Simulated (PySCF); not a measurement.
# C3H12BO at 2 levels of theory: results, times and hardware

C3H12BO (SMILES CO.[BH3-]CC) has 17 atoms, and is taken here with a charge of −1 and with spin multiplicity 1. An NMR calculation at the B3LYP/pcSseg-1 level (145 basis functions) finished in 39 s in PySCF, on 1 thread of an Intel Xeon at 2.5 GHz. Every run below took under a minute.

Neighbour distances include: C–O 1.40 Å, C–C 1.53 Å, B–C 1.65 Å, O–H 0.98 Å. No bond of normal length joins C2H8B and CH4O, which come within 1.92 Å. NMR calculations, run with PySCF 2.14.0 (with in-house routines). Settings: pcSseg-1 (145 functions); density fitting. Each run used 1 thread of an Intel Xeon at 2.5 GHz.
- B3LYP: 39 s; mean C shielding 149.3 ppm, mean H shielding 30.11 ppm, HOMO–LUMO gap 7.19 eV
- PBE0 (also field gradients): 54 s; mean C shielding 155.8 ppm, mean H shielding 30.04 ppm, HOMO–LUMO gap 7.71 eV

No ratio is drawn from the two times, since the runs differ in settings.

Each time is the wall time of a single run on a host shared with other jobs, which makes it rough. The results hold for the settings shown, and need not be converged.
